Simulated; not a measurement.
The cost of calculations on CHBFLi

CHBFLi has 5 atoms, and is taken here as neutral and with spin multiplicity 1. A run at the CCSD(T)/def2-TZVPP level (126 basis functions) needed 8.5 s, on 2 threads of an Intel Xeon Platinum 8259CL (Cascade Lake). Every run below took under ten seconds.

Neighbour distances include: C–F 1.32 Å, B–C 1.31 Å, Li–C 2.09 Å, Li–B 2.15 Å. Single points, run with an electronic-structure code. Settings: def2-TZVPP (126 functions). Each run used 2 threads of an Intel Xeon Platinum 8259CL (Cascade Lake).

Method     Energy (hartree)  Correlation energy (hartree)  HOMO–LUMO gap (eV)  Wall time  Notes
PBE-D4     −170.69605        –                             –                   1.0 s
r²SCAN-D4  −170.81219        –                             –                   1.8 s
B3LYP-D4   −170.91720        –                             –                   1.2 s
PBE0-D4    −170.70126        –                             4.08                1.4 s
ωB97M-V    −170.84247        –                             –                   4.2 s
CCSD(T)    −170.57767        −0.59092                      –                   8.5 s      3 frozen orbitals

With matching settings and hardware, r²SCAN-D4 took about 1.8 times as long as PBE-D4, ωB97M-V about 4.2 times and CCSD(T) about 8.5 times.

The CCSD(T) run was launched with:
    dft run in.yaml --threads 2 --pin off --events-out ev --progress --plain --max-ram 4352MiB

Each time is the wall time of a single run on a host shared with other jobs, which makes it rough. The times of the program are those of a development build of December 2026. Unless noted, its times include a search for a lower state from other starts. The results hold for the settings shown, and need not be converged.
